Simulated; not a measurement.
# What PBE and HSE06 cost for Ga2AlP3

The system is a crystal of composition Ga2AlP3. A run at the HSE06 level (6 atoms, 6×6×2 k mesh) took 64 s, on 4 threads of an Intel Xeon Platinum 8581C (Emerald Rapids). Every run below took under five minutes.

Cell: 6 atoms, space group P3m1, edges of 3.861, 3.861 and 9.459 Å, angles of 90°, 90° and 120°, 20.36 Å³ per atom. Single points with forces and stress, computed with an electronic-structure code. Settings: no spin polarisation.
- PBE (plane waves to 420 eV with PAW; 12×12×4 mesh; also bands on a path and fields on a grid): 6.4 s on 4 threads of an Intel Xeon Platinum 8581C (Emerald Rapids); gap 1.60 eV, pressure 2.1 GPa, largest force 0.064 eV/Å
- r²SCAN (plane waves to 500 eV with PAW; 6×6×2 mesh): 5.5 s on 2 threads of an Arm Neoverse V2; gap 1.88 eV, pressure 0.0 GPa, largest force 0.005 eV/Å
- HSE06 (plane waves to 420 eV with PAW; 6×6×2 mesh; also bands on a path and fields on a grid): 64 s on 4 threads of an Intel Xeon Platinum 8581C (Emerald Rapids); gap 2.25 eV, pressure 0.4 GPa, largest force 0.045 eV/Å
- PBE0 (plane waves to 420 eV with PAW; 6×6×2 mesh; also bands on a path and fields on a grid): 71 s on 4 threads of an Intel Xeon Platinum 8581C (Emerald Rapids); gap 2.91 eV, pressure 0.2 GPa, largest force 0.037 eV/Å

No ratio to PBE is drawn for r²SCAN, HSE06 or PBE0, since the runs differ in hardware or settings.

Starting cell: 6 atoms, space group P3m1, edges of 3.895, 3.895 and 9.537 Å, angles of 90°, 90° and 120°, 20.88 Å³ per atom. Relaxation of cell and atoms, computed with an electronic-structure code. Settings: plane waves to 500 eV with PAW; a 12×12×4 k mesh; no spin polarisation. r²SCAN took 26 s on 4 threads of an Intel Xeon Platinum 8581C (Emerald Rapids). Result: relaxed volume 20.36 Å³/atom, gap 1.88 eV.

The HSE06 run was launched with `dft run input.yaml --threads 4 --pin off --max-ram 6451MiB --backend cpu --events-out ev --progress --plain --runs-dir out`.

Times are wall-clock times, each measured once on a host shared with other jobs, which makes it rough. The times of the program are those of a development build of December 2026. Gaps are read on the k mesh, which can miss the band edges. Results belong to these settings; their convergence is not shown here.
